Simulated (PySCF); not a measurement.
# CmN3H9: results and run times by method

CmN3H9 has 13 atoms, and is taken here with a charge of +3 and with spin multiplicity 8, which need not be its ground state. A run at the CAM-B3LYP level (174 basis functions) took 22 s in PySCF, on 4 threads of an Arm Neoverse V1, building on an earlier run. Every run below took under a minute.

Neighbour distances: Cm–N 2.44 Å, N–H 1.04 Å. Single points with forces, computed with PySCF 2.14.0. Settings: Cm Stuttgart RSC 1997 with ECP60, N def2-SVP, H def2-SVP (174 functions); unrestricted; density fitting; started from an earlier run. Each one ran with 4 threads of an Arm Neoverse V1.

| Method | Energy (hartree) | Wall time |
| --- | --- | --- |
| HF | −804.62687 | 8.4 s |
| CAM-B3LYP | −807.42816 | 22 s |

No cost ratio is given, because of a start from an earlier run.

The CAM-B3LYP run was launched with `OMP_NUM_THREADS=4 python run.py`.

Times are wall-clock times, each measured once on a host shared with other jobs, which makes it rough. Results belong to these settings; their convergence is not shown here.
